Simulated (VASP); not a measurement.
# B3NH4O5 at 3 levels of theory: results, times and hardware

The system is a periodic cell of composition B3NH4O5. A run at the r²SCAN level (52 atoms, 4×4×3 k mesh) took 15 min in VASP, on one NVIDIA H100 GPU and 1 MPI rank on an Intel Xeon Platinum 8481C (Sapphire Rapids).

Cell: 52 atoms, space group C2/c, edges of 6.574, 6.574 and 9.235 Å, angles of 100°, 100° and 84.1°, 7.42 Å³ per atom. Single points with forces, stress and field gradients, computed with VASP 6.6.1. Settings: plane waves to 520 eV with PAW (B, H, N, O); no spin polarisation. Each run used one NVIDIA H100 GPU and 1 MPI rank on an Intel Xeon Platinum 8481C (Sapphire Rapids).

| Method | k mesh | Gap (eV) | Pressure (GPa) | Largest force (eV/Å) | Wall time |
| --- | --- | --- | --- | --- | --- |
| PBE | 4×4×3 | 5.99 | 4.7 | 0.302 | 8.9 min |
| RPBE | 4×4×3 shifted | 6.42 | 8.4 | 0.464 | 6.7 min |
| r²SCAN | 4×4×3 | 6.53 | 0.2 | 0.019 | 15 min |

No ratio to PBE is drawn for r²SCAN, because of a GPU on a shared host. The gap is 0.54 eV wider with r²SCAN than with PBE. The time of r²SCAN includes a first step with PBE, which took 5.6 min.

Each step of the r²SCAN run was launched with `mpirun -np 1 vasp_std > vasp.out`.

Each time is the wall time of a single run on a shared host, where other jobs can slow it. Other jobs may have used the GPU too. Gaps are read on the k mesh, which can miss the band edges. The results hold for the settings shown, and need not be converged.
